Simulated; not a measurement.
# How long does CCSD(T) take for BSiH4O?

BSiH4O has 7 atoms, and is taken here as neutral and with spin multiplicity 2. A run at the CCSD(T)/def2-TZVPP level (160 basis functions) finished in 74 s, on 2 threads of an Arm Neoverse V1.

Neighbour distances include: B–Si 1.98 Å, B–O 1.36 Å, Si–H 1.48 to 1.49 Å, O–H 0.96 Å. Single points, run with an electronic-structure code. Settings: def2-TZVPP (160 functions); unrestricted. Each one ran with 2 threads of an Arm Neoverse V1.
- PBE-D4: 2.6 s; energy −391.73224 hartree
- r²SCAN-D4: 6.5 s; energy −391.92472 hartree
- B3LYP-D4: 3.5 s; energy −392.04193 hartree
- PBE0-D4: 3.7 s; energy −391.76703 hartree
- ωB97M-V: 12 s; energy −391.93521 hartree
- CCSD(T) (7 frozen orbitals): 74 s; energy −391.35515 hartree, correlation energy −0.50058 hartree

No ratio to PBE-D4 is drawn for the higher levels, because of different settings or searches for a lower state.

The CCSD(T) run was launched with `dft run in.yaml --threads 2 --pin off --events-out ev --progress --plain --max-ram 4352MiB`.

Each time is the wall time of a single run on a shared host, where other jobs can slow it. The times of the program are those of a development build of December 2026. Unless noted, its times include a search for a lower state from other starts. The results hold for the settings shown, and need not be converged.
